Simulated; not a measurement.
# The cost of calculations on Ca2Te2

Ca2Te2 has 4 atoms, and is taken here as neutral and with spin multiplicity 3, which need not be its ground state. A run at the MP2/def2-TZVP level (172 basis functions) finished in 7.0 s, on 4 threads of an Arm Neoverse V2, building on an earlier run.

Neighbour distances: Ca–Te 2.94 Å, Ca–Ca 3.49 Å. Single points, run with an electronic-structure code. Settings: def2-TZVP (172 functions); unrestricted; no search from other starts; core potential; started from an earlier run. Each run used 4 threads of an Arm Neoverse V2.
- PBE-D4: 4.1 s; energy −1890.91550 hartree
- r²SCAN-D4: 13 s; energy −1891.50561 hartree
- BHLYP-D4: 7.5 s; energy −1891.27132 hartree
- HSE06-D4: 7.0 s; energy −1891.01839 hartree
- PBE0-D4: 7.5 s; energy −1891.03713 hartree
- MP2 (18 frozen orbitals): 7.0 s; energy −1888.97829 hartree, correlation energy −1.30814 hartree

No ratio to PBE-D4 is drawn for the higher levels, because of a start from an earlier run.

The MP2 run was launched with `dft run in.yaml --threads 4 --pin off --events-out ev --progress --plain --max-ram 4787MiB`.

Each time is the wall time of a single run on a host shared with other jobs, which makes it rough. The program was a development build of December 2026, and later builds may differ in speed. The results hold for the settings shown, and need not be converged.
